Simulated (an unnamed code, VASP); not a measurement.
# The cost of calculations on ZrSi

The system is a crystal of composition ZrSi. A run at the HSE06 level (2 atoms, 10×10×10 k mesh) finished in 66 s in the unnamed code, on 4 threads of an AMD EPYC 7R43 (Zen 3).

Cell: 2 atoms, space group Fm-3m, edges of 3.804 Å, angles of 60°, 19.45 Å³ per atom. Single point with forces and stress, run with the unnamed code. Settings: plane waves to 420 eV with PAW; a 10×10×10 k mesh; no spin polarisation. HSE06 took 66 s on 4 threads of an AMD EPYC 7R43 (Zen 3). Result: no gap, pressure 0.0 GPa.

Starting cell: 2 atoms, space group Fm-3m, edges of 3.791 Å, angles of 60°, 19.27 Å³ per atom. Relaxation of cell and atoms, computed with VASP 6.6.1. Settings: plane waves to 600 eV with PAW (Si, Zr_sv); an 11×11×11 k mesh; no spin polarisation; PBE. Result: relaxed volume 19.65 Å³/atom, no gap.

The HSE06 run was launched with `dft run input.yaml --threads 4 --pin off --max-ram 12288MiB --backend cpu --events-out ev --progress --plain --runs-dir out`.

Times are wall-clock times, each measured once on a host shared with other jobs, which makes it rough. The unnamed code was a development build of December 2026, and later builds may differ in speed. The results hold for the settings shown, and need not be converged.
